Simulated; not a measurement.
# What PBE and CCSD(T) cost for CH5BLiN

CH5BLiN has 9 atoms, and is taken here as neutral and with spin multiplicity 1. A run at the CCSD(T)/def2-TZVPP level (182 basis functions) finished in 58 s, on 2 threads of an Intel Xeon at 2.5 GHz. Every run below took under a minute.

Neighbour distances include: B–N 1.37 Å, B–C 1.58 Å, Li–N 1.75 Å, Li–B 2.13 Å. Single points, computed with an electronic-structure code. Settings: def2-TZVPP (182 functions). Each one ran with 2 threads of an Intel Xeon at 2.5 GHz.

| Method | Energy (hartree) | Correlation energy (hartree) | HOMO–LUMO gap (eV) | Wall time | Notes |
| --- | --- | --- | --- | --- | --- |
| PBE-D4 | −128.16224 | – | – | 3.6 s |  |
| r²SCAN-D4 | −128.27292 | – | – | 6.0 s |  |
| B3LYP-D4 | −128.38041 | – | – | 5.0 s |  |
| PBE0-D4 | −128.18330 | – | 6.08 | 4.5 s |  |
| ωB97M-V | −128.28227 | – | – | 12 s |  |
| CCSD(T) | −128.06940 | −0.59926 | – | 58 s | 3 frozen orbitals |

On like hardware and at like settings, r²SCAN-D4 took about 1.7 times as long as PBE-D4, ωB97M-V about 3.2 times and CCSD(T) about 16 times.

The CCSD(T) run was launched with `dft run in.yaml --threads 2 --pin off --events-out ev --progress --plain --max-ram 4352MiB`.

Each time is the wall time of a single run on a shared host, where other jobs can slow it. The times of the program are those of a development build of December 2026. Unless noted, its times include a search for a lower state from other starts. Results belong to these settings; their convergence is not shown here.
